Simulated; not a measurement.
# The cost of calculations on C5H3BrN2

C5H3BrN2 (SMILES C#Cn1nccc1Br) has 11 atoms, and is taken here as neutral and with spin multiplicity 1. A run at the r²SCAN-D4/def2-SVP level (145 basis functions) needed 6.3 s, on 2 threads of an Intel Xeon at 2.5 GHz (Skylake/Cascade Lake). Every run below took under ten seconds.

Neighbour distances include: C–Br 1.87 Å, N–N 1.34 Å, C–N 1.31 to 1.36 Å, C–C 1.20 to 1.40 Å. Single points, computed with an electronic-structure code. Hardware for each run: 2 threads of an Intel Xeon at 2.5 GHz (Skylake/Cascade Lake).

| Method | Basis | Energy (hartree) | HOMO–LUMO gap (eV) | Wall time | Notes |
| --- | --- | --- | --- | --- | --- |
| r²SCAN-D4 | def2-SVP (145 functions) | −2875.16477 | 4.87 | 6.3 s | no search from other starts |
| HF | STO-3G (56 functions) | −2840.77713 | – | 1.2 s |  |

No cost ratio is given, since the runs differ in settings.

The r²SCAN-D4/def2-SVP run was launched with `dft run input.yaml --threads 2 --pin off --max-ram 5220MiB --events-out events.jsonl --progress --plain --runs-dir runs`.

Times are wall-clock times, each measured once on a host shared with other jobs, which makes it rough. The program was a development build of December 2026, and later builds may differ in speed. Unless noted, its times include a search for a lower state from other starts. The results hold for the settings shown, and need not be converged.
